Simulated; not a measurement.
# BCl3: results and run times by method

The system is a periodic cell of composition BCl3. A relaxation of cell and atoms at the r²SCAN+rVV10 level (8 atoms, 6×4×4 k mesh) needed 7.0 min, on 4 threads of an Arm Neoverse V1. Every run below took under ten minutes.

Starting cell: 8 atoms, space group P-1, edges of 5.929, 9.234 and 5.555 Å, angles of 79.6°, 73° and 51.5°, 28.45 Å³ per atom. Relaxation of cell and atoms, computed with an electronic-structure code. Settings: plane waves to 500 eV with PAW; a 6×4×4 k mesh; no spin polarisation. r²SCAN+rVV10 took 7.0 min on 4 threads of an Arm Neoverse V1. Result: relaxed volume 22.31 Å³/atom, gap 2.89 eV.

Starting cell: 8 atoms, space group P1, edges of 6.072, 9.196 and 5.597 Å, angles of 80.7°, 73.6° and 51.1°, 29.16 Å³ per atom. Relaxation of cell and atoms, computed with an electronic-structure code. Further output: fields on a grid. Settings: plane waves to 420 eV with PAW; a 4×4×4 k mesh; no spin polarisation. PBEsol took 8.6 min on 4 threads of an Arm Neoverse V1. Result: relaxed volume 29.91 Å³/atom, gap 4.63 eV.

The r²SCAN+rVV10 run was launched with `dft run input.yaml --threads 4 --pin off --max-ram 4608MiB --backend cpu --events-out ev --progress --plain --runs-dir out`.

Times are wall-clock times, each measured once on a host shared with other jobs, which makes it rough. The times of the program are those of a development build of December 2026. Gaps are read on the k mesh, which can miss the band edges. Results belong to these settings; their convergence is not shown here.
